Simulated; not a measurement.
# The cost of calculations on C3H9NSi

C3H9NSi (SMILES CN=C(C)[SiH3]) has 14 atoms, and is taken here as neutral and with spin multiplicity 1. A run at the CCSD(T)/def2-TZVPP level (292 basis functions) needed 4.8 min, on 4 threads of an Arm Neoverse V1. Every run below took under five minutes.

Neighbour distances include: Si–C 1.89 Å, C–N 1.27 to 1.45 Å, C–C 1.51 Å, Si–H 1.48 to 1.49 Å. Single points, computed with an electronic-structure code. Hardware for each run: 4 threads of an Arm Neoverse V1.

| Method | Basis | Energy (hartree) | Correlation energy (hartree) | HOMO–LUMO gap (eV) | Dipole (D) | Wall time | Notes |
| --- | --- | --- | --- | --- | --- | --- | --- |
| PBE-D4 | def2-TZVPP (292 functions) | −463.64286 | – | 3.77 | 2.11 | 3.1 s | also forces |
| r²SCAN-D4 | def2-TZVPP (292 functions) | −463.88797 | – | 4.22 | 2.14 | 6.0 s | also forces |
| B3LYP-D4 | def2-TZVPP (292 functions) | −464.06917 | – | 5.79 | 2.11 | 6.0 s | also forces |
| PBE0-D4 | def2-TZVPP (292 functions) | −463.69170 | – | 6.24 | – | 3.5 s |  |
| ωB97X-V | def2-TZVPP (292 functions) | −463.92348 | – | 10.92 | – | 9.5 s |  |
| B2PLYP | def2-TZVPP (292 functions) | −463.74062 | – | – | – | 7.5 s | 9 frozen orbitals |
| MP2 | def2-QZVPP (568 functions) | −463.18309 | −0.89756 | – | – | 43 s | 9 frozen orbitals |
| CCSD(T) | def2-TZVPP (292 functions) | −463.20287 | −0.93455 | – | – | 4.8 min | 9 frozen orbitals |

With matching settings and hardware, r²SCAN-D4/def2-TZVPP took about 1.9 times as long as PBE-D4/def2-TZVPP, and B3LYP-D4/def2-TZVPP about 1.9 times. No ratio to PBE-D4/def2-TZVPP is drawn for the other higher levels, since the runs differ in settings.

The CCSD(T)/def2-TZVPP run was launched with `dft run in.yaml --threads 4 --pin off --events-out ev --progress --plain --max-ram 10444MiB`.

Times are wall-clock times, each measured once on a shared host, where other jobs can slow it. The times of the program are those of a development build of December 2026. Unless noted, its times include a search for a lower state from other starts. The results hold for the settings shown, and need not be converged.
